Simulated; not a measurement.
The cost of calculations on As7P

As7P has 8 atoms, and is taken here with a charge of +1 and with spin multiplicity 2. A run at the PBE0-D4/def2-SVP level (242 basis functions) took 46 s, on 4 threads of an Intel Xeon Platinum 8581C (Emerald Rapids). Every run below took under five minutes.

Neighbour distances: As–As 2.30 to 2.49 Å, As–P 2.33 to 2.37 Å. Single points, run with an electronic-structure code. Settings: def2-SVP (242 functions); unrestricted; no search from other starts. Each one ran with 4 threads of an Intel Xeon Platinum 8581C (Emerald Rapids).

Method      Energy (hartree)  Wall time  Notes
PBE-D4      −15987.92249      22 s       started from an earlier run
PBE0-D4     −15988.35674      46 s
r²SCANh-D4  −15990.26499      62 s       started from an earlier run

No ratio to PBE-D4 is drawn for PBE0-D4 or r²SCANh-D4, because of different settings or a start from an earlier run.

The PBE0-D4 run was launched with:
    dft run in.yaml --threads 4 --pin off --events-out ev --progress --plain --max-ram 6963MiB

Each time is the wall time of a single run on a host shared with other jobs, which makes it rough. The times of the program are those of a development build of December 2026. The results hold for the settings shown, and need not be converged.
